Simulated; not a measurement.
How long does r²SCAN take for C2H6GaNa?

C2H6GaNa has 10 atoms, and is taken here as neutral and with spin multiplicity 1. A run at the r²SCAN-D4/def2-SVP level (105 basis functions) needed 4.8 s, on 1 thread of an Arm Neoverse V1.

Neighbour distances: Na–Ga 2.96 Å, Na–C 2.33 Å, C–C 1.54 Å, C–H 1.09 to 1.12 Å. No bond of normal length joins C2H5GaNa and H, which come within 1.97 Å. Single points, computed with an electronic-structure code. Hardware for each run: 1 thread of an Arm Neoverse V1.

Method     Basis                     Energy (hartree)  Wall time  Notes
r²SCAN-D4  def2-SVP (105 functions)  −2166.40221       4.8 s      no search from other starts
HF         STO-3G (43 functions)     −2138.80581       2.2 s

No cost ratio is given, since the runs differ in settings.

The r²SCAN-D4/def2-SVP run was launched with:
    dft run input.yaml --threads 1 --pin off --max-ram 2610MiB --events-out events.jsonl --progress --plain --runs-dir runs

Each time is the wall time of a single run on a host shared with other jobs, which makes it rough. The program was a development build of December 2026, and later builds may differ in speed. Unless noted, its times include a search for a lower state from other starts. The results hold for the settings shown, and need not be converged.
